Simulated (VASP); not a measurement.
# What LDA and r²SCAN cost for Na3Ba

The system is a crystal of composition Na3Ba. A relaxation of cell and atoms at the r²SCAN level (4 atoms, 4×4×4 k mesh) needed 15 min in VASP, with 1 MPI rank on an Intel Xeon.

Starting cell: 4 atoms, space group Pm-3m, edges of 5.980 Å, angles of 90°, 53.46 Å³ per atom. Relaxations of cell and atoms, computed with VASP 6.6.1. Settings: a 4×4×4 k mesh; no spin polarisation.
- LDA (plane waves to 500 eV with PAW (Ba_sv, Na_pv)): 4.5 min with 1 MPI rank on an AMD EPYC 7R13 (Zen 3); relaxed volume 41.63 Å³/atom, no gap
- r²SCAN (plane waves to 550 eV with PAW (Ba_sv, Na_pv)): 15 min with 1 MPI rank on an Intel Xeon; relaxed volume 48.14 Å³/atom, no gap

No ratio is drawn from the two times, since the runs differ in hardware and settings. The time of r²SCAN includes a first relaxation with PBE, which took 2.8 min.

Each step of the r²SCAN run was launched with `mpirun -np 1 vasp_std > vasp.out`.

Each time is the wall time of a single run on a shared host, where other jobs can slow it. Results belong to these settings; their convergence is not shown here.
